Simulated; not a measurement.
# WSi2C3: results and run times by method

The system is a crystal of composition WSi2C3. A run at the r²SCAN level (12 atoms, 6×6×6 k mesh) took 26 s, on 1 thread of an Intel Xeon 6975P-C (Granite Rapids).

Cell: 12 atoms, space group Cmc2_1, edges of 5.672, 5.672 and 4.826 Å, angles of 90°, 90° and 59.9°, 11.19 Å³ per atom. Single points with forces and stress, run with an electronic-structure code. Settings: a 6×6×6 k mesh; no spin polarisation. Each run used 1 thread of an Intel Xeon 6975P-C (Granite Rapids).
- PBE (plane waves to 420 eV with PAW; also bands on a path, DOS, populations and fields on a grid): 90 s; no gap, pressure 0.0 GPa, largest force 0.001 eV/Å
- r²SCAN (plane waves to 500 eV with PAW): 26 s; no gap, pressure −3.3 GPa, largest force 0.131 eV/Å

No cost ratio is given, since the runs differ in settings.

The r²SCAN run was launched with `dft run input.yaml --threads 1 --pin off --max-ram 2560MiB --backend cpu --events-out ev --progress --plain --runs-dir out`.

Times are wall-clock times, each measured once on a shared host, where other jobs can slow it. The program was a development build of December 2026, and later builds may differ in speed. Results belong to these settings; their convergence is not shown here.
